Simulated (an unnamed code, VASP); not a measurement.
# Pb2TeS: results and run times by method

The system is a crystal of composition Pb2TeS. A run at the G₀W₀@PBE level (4 atoms, 4×4×4 k mesh) took 34 s in the unnamed code, on one NVIDIA H100 GPU and 2 threads of an AMD EPYC 7R13 (Zen 3).

Cell: 4 atoms, space group R-3m, edges of 7.700 Å, angles of 33.5°, 31.04 Å³ per atom. Single points, run with the unnamed code. Settings: no spin polarisation.

| Method | Basis | k mesh | Gap (eV) | Pressure (GPa) | Largest force (eV/Å) | Wall time | Hardware | Notes |
| --- | --- | --- | --- | --- | --- | --- | --- | --- |
| PBE | all-electron LAPW | 4×4×4 | 0.64 | 0.0 | 0.023 | 21 s | 2 threads, Intel Xeon at 2.5 GHz (Skylake/Cascade Lake) | also forces and stress |
| r²SCAN | PAW, 500 eV | 6×6×6 | 0.92 | −0.8 | 0.021 | 16 s | 1 thread, Arm Neoverse V2 | also forces and stress |
| HSE06 | PAW, 420 eV | 6×6×6 | 1.05 | −1.1 | 0.000 | 4.3 min | 1 × NVIDIA H100 + 2 threads, AMD EPYC 7R13 (Zen 3) | also forces, stress, bands on a path and fields on a grid |
| PBE0 | PAW, 420 eV | 6×6×6 | 1.61 | −1.0 | 0.001 | 4.1 min | 1 × NVIDIA H100 + 2 threads, AMD EPYC 7R13 (Zen 3) | also forces, stress and bands on a path |
| G₀W₀@HSE06 | PAW, 420 eV | 4×4×4 | 1.06 | – | – | 49 s | 1 × NVIDIA H100 + 2 threads, AMD EPYC 7R13 (Zen 3) | 370 empty bands; screening to 120 eV; contour deformation |
| G₀W₀@PBE | PAW, 420 eV | 4×4×4 | 0.98 | – | – | 34 s | 1 × NVIDIA H100 + 2 threads, AMD EPYC 7R13 (Zen 3) | 920 empty bands; screening to 220 eV; contour deformation |
| G₀W₀@PBEsol | PAW, 420 eV | 4×4×4 | 0.85 | – | – | 11 s | 1 × NVIDIA H100 + 2 threads, AMD EPYC 7R13 (Zen 3) | 370 empty bands; screening to 120 eV; contour deformation |

No ratio to PBE is drawn for the higher levels, since the runs differ in hardware and settings. The 1.06 eV of G₀W₀@HSE06 is a quasiparticle gap; its starting point has 1.05 eV.

The starting cell is the same as above. Relaxations of cell and atoms, computed with the unnamed code. Settings: no spin polarisation.

| Method | Basis | k mesh | Relaxed volume (Å³/atom) | Gap (eV) | Wall time | Hardware |
| --- | --- | --- | --- | --- | --- | --- |
| PBE | PAW, 420 eV | 6×6×6 | 31.02 | 0.64 | 30 s | 1 thread, Arm Neoverse V1 |
| r²SCAN | PAW, 500 eV | 6×6×6 | 30.51 | 0.88 | 54 s | 1 thread, Arm Neoverse V2 |
| HSE06 | PAW, 420 eV | 4×4×4 | 30.39 | 0.99 | 1.7 min | 1 × NVIDIA H100 + 2 threads, AMD EPYC 7R13 (Zen 3) |

No ratio to PBE is drawn for r²SCAN or HSE06, since the runs differ in hardware and settings.

Another cell: 4 atoms, space group R-3m, edges of 7.644 Å, angles of 33.6°, 30.51 Å³ per atom. Single points, run with VASP 6.6.1. Settings: no spin polarisation.

| Method | Basis | k mesh | Gap (eV) | Pressure (GPa) | Largest force (eV/Å) | Hardware | Notes |
| --- | --- | --- | --- | --- | --- | --- | --- |
| LDA | PAW (Pb_d, S, Te), 500 eV | 4×4×4 | 0.49 | −3.3 | 0.042 | 1 MPI rank, AMD EPYC (Zen 5) | also forces and stress |
| r²SCAN | PAW (Pb_d, S, Te), 550 eV | 4×4×4 | 0.89 | 0.0 | 0.049 | 1 MPI rank, AMD EPYC (Zen 5) | also forces and stress |
| G₀W₀@PBEsol | PAW (Pb_d_GW, S_GW, Te_GW), 500 eV | 2×2×2 | 0.78 | – | – | 1 MPI rank, Intel Xeon Platinum 8488C (Sapphire Rapids) | 341 bands; screening to 100 eV; PRECFOCK = Fast |

The 0.78 eV of G₀W₀@PBEsol is a quasiparticle gap; its starting point has 0.47 eV.

Each step of the G₀W₀@PBEsol (VASP) run was launched with `mpirun -np 1 vasp_std > vasp.out`.

Each time is the wall time of a single run on a shared host, where other jobs can slow it. Other jobs may have used the GPU too. The unnamed code was a development build of December 2026, and later builds may differ in speed. Gaps are read on the k mesh, which can miss the band edges. The 2×2×2 mesh is coarse, and a denser one would cost more. Results belong to these settings; their convergence is not shown here.
